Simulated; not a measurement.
# Timings for SrEuTe2: PBE, PBE0 and more

The system is a crystal of composition SrEuTe2. A run at the PBE0 level (4 atoms, 4×4×4 k mesh) finished in 1.8 min, on 4 threads of an AMD EPYC 7B13 (Zen 3), building on an earlier run.

Cell: 4 atoms, space group R-3m, edges of 8.144 Å, angles of 33.6°, 36.79 Å³ per atom. Single points with forces, stress and populations, run with an electronic-structure code. Settings: a 4×4×4 k mesh; spin-polarised. Each run used 4 threads of an AMD EPYC 7B13 (Zen 3).

| Method | Basis | Gap (eV) | Pressure (GPa) | Largest force (eV/Å) | Net moment (μB) | Wall time | Notes |
| --- | --- | --- | --- | --- | --- | --- | --- |
| PBE | PAW, 420 eV | none | −0.2 | 0.111 | 7.00 | 4.3 s | also fields on a grid |
| PBE0 | PAW, 420 eV | 2.21 | 0.2 | 0.032 | 7.00 | 1.8 min | started from an earlier run; also DOS |
| r²SCAN0 | PAW, 500 eV | 2.50 | 0.3 | 0.043 | 7.00 | 2.5 min | started from an earlier run; also DOS and fields on a grid |

No ratio to PBE is drawn for PBE0 or r²SCAN0, since the runs differ in settings. PBE0 gives a gap of 2.21 eV where PBE gives none.

The PBE0 run was launched with `dft run input.yaml --threads 4 --pin off --max-ram 6144MiB --backend cpu --events-out ev --progress --plain --runs-dir out`.

Each time is the wall time of a single run on a host shared with other jobs, which makes it rough. The program was a development build of December 2026, and later builds may differ in speed. With spin, its times can include a search for a lower state. Gaps are read on the k mesh, which can miss the band edges. The results hold for the settings shown, and need not be converged.
